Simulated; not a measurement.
# What PBE and CCSD(T) cost for Sn3H6

Sn3H6 has 9 atoms, and is taken here as neutral and with spin multiplicity 1. A run at the CCSD(T)/def2-TZVP level (186 basis functions) finished in 3.3 min, on 4 threads of an Arm Neoverse N1, building on an earlier run. Every run below took under five minutes.

Neighbour distances: Sn–Sn 2.81 Å, Sn–H 1.71 Å. Single points, run with an electronic-structure code. Settings: no search from other starts; core potential. Each run used 4 threads of an Arm Neoverse N1.

| Method | Basis | Energy (hartree) | Correlation energy (hartree) | HOMO–LUMO gap (eV) | Wall time | Notes |
| --- | --- | --- | --- | --- | --- | --- |
| PBE-D4 | def2-TZVP (186 functions) | −646.46499 | – | 3.54 | 3.0 s | started from an earlier run |
| revPBE-D4 | def2-TZVP (186 functions) | −646.63242 | – | 3.56 | 3.1 s | started from an earlier run |
| r²SCAN-D4 | def2-TZVP (186 functions) | −646.71902 | – | 3.97 | 6.5 s | started from an earlier run |
| HSE06-D4 | def2-TZVP (186 functions) | −646.49362 | – | 4.41 | 5.5 s | started from an earlier run |
| LC-ωPBE | def2-TZVP (186 functions) | −646.57899 | – | 9.25 | 3.9 s | started from an earlier run |
| ωB97M-V | def2-TZVP (186 functions) | −646.30675 | – | 8.47 | 16 s | started from an earlier run |
| B2PLYP | def2-mTZVPP (138 functions) | −645.65403 | – | – | 23 s | 12 frozen orbitals; unrestricted; also forces |
| RPA@PBE | def2-TZVP (186 functions) | −644.86402 | −1.42196 | – | 9.5 s | 12 frozen orbitals; started from an earlier run |
| CCSD(T) | def2-TZVP (186 functions) | −644.52041 | −1.01383 | – | 3.3 min | 12 frozen orbitals; started from an earlier run |

No ratio to PBE-D4/def2-TZVP is drawn for the higher levels, because of different settings or a start from an earlier run.

The CCSD(T)/def2-TZVP run was launched with `dft run in.yaml --threads 4 --pin off --events-out ev --progress --plain --max-ram 3916MiB`.

Each time is the wall time of a single run on a shared host, where other jobs can slow it. The times of the program are those of a development build of December 2026. Results belong to these settings; their convergence is not shown here.
